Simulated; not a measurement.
# LiAlSi2H3: results and run times by method

LiAlSi2H3 has 7 atoms, and is taken here as neutral and with spin multiplicity 2. A run at the CCSD(T)/def2-SVP level (78 basis functions) needed 13 s, on 1 thread of an Arm Neoverse V1. Every run below took under a minute.

Neighbour distances include: Si–Si 2.16 Å, Al–Si 2.50 to 2.55 Å, Li–Si 2.75 to 2.78 Å, Li–Al 2.53 Å. Single points, run with an electronic-structure code. Settings: unrestricted. Hardware for each run: 1 thread of an Arm Neoverse V1.
- PBE0 (def2-TZVPD, 173 functions; also forces): 36 s; energy −830.34339 hartree, dipole 4.35 D
- MP2 (def2-TZVPP, 187 functions; 15 frozen orbitals): 27 s; energy −829.29253 hartree, correlation energy −0.34753 hartree
- CCSD(T) (def2-SVP, 78 functions; 15 frozen orbitals): 13 s; energy −828.97074 hartree, correlation energy −0.31718 hartree

No ratio to PBE0/def2-TZVPD is drawn for MP2/def2-TZVPP or CCSD(T)/def2-SVP, since the runs differ in settings. ⟨S²⟩ of the unrestricted determinant reaches 0.92, against 0.75 for a pure spin state.

The CCSD(T)/def2-SVP run was launched with `dft run input.yaml --threads 1 --pin off --max-ram 2610MiB --events-out events.jsonl --progress --plain --runs-dir runs`.

Times are wall-clock times, each measured once on a host shared with other jobs, which makes it rough. The times of the program are those of a development build of December 2026. Unless noted, its times include a search for a lower state from other starts. Results belong to these settings; their convergence is not shown here.
